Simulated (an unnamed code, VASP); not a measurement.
Timings for PdAuCl3: PBEsol and r²SCAN

The system is a crystal of composition PdAuCl3. A relaxation of cell and atoms at the r²SCAN+rVV10 level (5 atoms, 6×6×6 k mesh) finished in 41 s in the unnamed code, on 2 threads of an Intel Xeon Platinum 8259CL (Cascade Lake).

Starting cell: 5 atoms, space group Pm-3m, edges of 4.898 Å, angles of 90°, 23.50 Å³ per atom. Relaxation of cell and atoms, computed with the unnamed code. Further output: fields on a grid. Settings: plane waves to 500 eV with PAW; a 6×6×6 k mesh; no spin polarisation. r²SCAN+rVV10 took 41 s on 2 threads of an Intel Xeon Platinum 8259CL (Cascade Lake). Result: relaxed volume 23.57 Å³/atom, no gap.

The cell is the same as at the start above. Single point, run with VASP 6.6.1. Settings: plane waves to 500 eV with PAW (Au, Cl, Pd); a 4×4×4 k mesh; no spin polarisation; PBEsol. Result: no gap, pressure −0.1 GPa.

The r²SCAN+rVV10 run was launched with:
    dft run input.yaml --threads 2 --pin off --max-ram 2211MiB --backend cpu --events-out ev --progress --plain --runs-dir out

Each time is the wall time of a single run on a shared host, where other jobs can slow it. The times of the unnamed code are those of a development build of December 2026. The results hold for the settings shown, and need not be converged.
